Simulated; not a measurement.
# What r²SCAN and CCSD(T) cost for C2H4Zn

C2H4Zn (SMILES [CH2+][CH2][Zn]) has 7 atoms, and is taken here with a charge of +1 and with spin multiplicity 2. A run at the CCSD(T)/def2-SVP level (79 basis functions) took 29 s, on 1 thread of an Arm Neoverse V1. Every run below took under a minute.

Neighbour distances: Zn–C 2.20 Å, C–C 1.37 Å, C–H 1.10 Å. Single points, run with an electronic-structure code. Settings: unrestricted. Hardware for each run: 1 thread of an Arm Neoverse V1.
- PBE0 (def2-TZVPD, 161 functions; also forces): 14 s; energy −1857.37130 hartree
- MP2 (def2-TZVPP, 182 functions; 7 frozen orbitals): 17 s; energy −1856.73737 hartree, correlation energy −1.11639 hartree
- CCSD(T) (def2-SVP, 79 functions; 7 frozen orbitals): 29 s; energy −1855.92058 hartree, correlation energy −0.63046 hartree

No ratio to PBE0/def2-TZVPD is drawn for MP2/def2-TZVPP or CCSD(T)/def2-SVP, since the runs differ in settings.

Another geometry was used too. Neighbour distances: Zn–C 2.33 Å, C–C 1.37 Å, C–H 1.08 to 1.09 Å. Single point, computed with an electronic-structure code. Settings: def2-SVP (79 functions); unrestricted; no search from other starts. r²SCAN-D4 took 4.8 s on 1 thread of an Arm Neoverse V1. Result: energy −1857.30595 hartree.

The CCSD(T)/def2-SVP run was launched with `dft run input.yaml --threads 1 --pin off --max-ram 2610MiB --events-out events.jsonl --progress --plain --runs-dir runs`.

Times are wall-clock times, each measured once on a shared host, where other jobs can slow it. The program was a development build of December 2026, and later builds may differ in speed. Unless noted, its times include a search for a lower state from other starts. The results hold for the settings shown, and need not be converged.
